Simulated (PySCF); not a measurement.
# What BHandHLYP and PBE0 cost for C9H10O

C9H10O has 20 atoms, and is taken here as neutral and with spin multiplicity 1. An NMR calculation at the PBE0/6-31G* level (160 basis functions) needed 40 s in PySCF, on 1 thread of an Arm Neoverse N1. Every run below took under five minutes.

Neighbour distances: C–O 1.36 to 1.41 Å, C–C 1.33 to 1.56 Å, C–H 1.07 to 1.09 Å. NMR calculations, run with PySCF 2.14.0 (with in-house routines). Settings: density fitting. Each run used 1 thread of an Arm Neoverse N1.
- BHandHLYP (pcSseg-1, 220 functions; continuum solvent, benzene): 62 s; mean C shielding 99.9 ppm, mean H shielding 28.04 ppm, HOMO–LUMO gap 8.14 eV
- PBE0 (6-31G*, 160 functions): 40 s; mean C shielding 117.2 ppm, mean H shielding 28.62 ppm, HOMO–LUMO gap 6.21 eV

No ratio is drawn from the two times, since the runs differ in settings.

Times are wall-clock times, each measured once on a host shared with other jobs, which makes it rough. The results hold for the settings shown, and need not be converged.
